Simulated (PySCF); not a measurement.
# Timings for C5H10N2Si: WP04 and PBE0

C5H10N2Si (SMILES CCc1cn([SiH3])cn1) has 18 atoms, and is taken here as neutral and with spin multiplicity 1. An NMR calculation at the PBE0/pcSseg-1 level (193 basis functions) needed 32 s in PySCF, on 1 thread of an Arm Neoverse V2. Every run below took under a minute.

Neighbour distances include: Si–N 1.75 Å, C–N 1.29 to 1.38 Å, C–C 1.36 to 1.53 Å, Si–H 1.46 Å. NMR calculations, computed with PySCF 2.14.0 (with in-house routines). Settings: pcSseg-1 (193 functions); density fitting. Each one ran with 1 thread of an Arm Neoverse V2.
- PBE0 (also field gradients and fields on a grid): 32 s; mean C shielding 93.3 ppm, mean H shielding 27.88 ppm, HOMO–LUMO gap 6.59 eV
- WP04: 24 s; mean C shielding 80.5 ppm, mean H shielding 28.46 ppm, HOMO–LUMO gap 5.90 eV

No ratio is drawn from the two times, since the runs differ in settings.

Each time is the wall time of a single run on a host shared with other jobs, which makes it rough. Results belong to these settings; their convergence is not shown here.
